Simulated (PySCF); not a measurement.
# What LC-ωPBE and PBE0 cost for C6H8O2

C6H8O2 (SMILES CCOc1ccco1) has 16 atoms, and is taken here as neutral and with spin multiplicity 1. An NMR calculation at the PBE0/pcSseg-1 level (176 basis functions) finished in 20 s in PySCF, on 1 thread of an Arm Neoverse V2. Every run below took under a minute.

Neighbour distances: C–O 1.34 to 1.42 Å, C–C 1.36 to 1.52 Å, C–H 1.07 to 1.10 Å. NMR calculations, computed with PySCF 2.14.0 (with in-house routines). Settings: density fitting. Each one ran with 1 thread of an Arm Neoverse V2.
- LC-ωPBE (pcSseg-1, 176 functions): 31 s; mean C shielding 89.1 ppm, mean H shielding 27.77 ppm, HOMO–LUMO gap 11.42 eV
- PBE0 (pcSseg-1, 176 functions; also field gradients): 20 s; mean C shielding 87.9 ppm, mean H shielding 27.72 ppm, HOMO–LUMO gap 6.57 eV
- X3LYP (6-31G-J, 128 functions; continuum solvent, acetone): 17 s; mean C shielding 89.9 ppm, mean H shielding 28.93 ppm, HOMO–LUMO gap 6.38 eV

No ratio to LC-ωPBE/pcSseg-1 is drawn for PBE0/pcSseg-1 or X3LYP/6-31G-J, since the runs differ in settings.

Times are wall-clock times, each measured once on a shared host, where other jobs can slow it. Results belong to these settings; their convergence is not shown here.
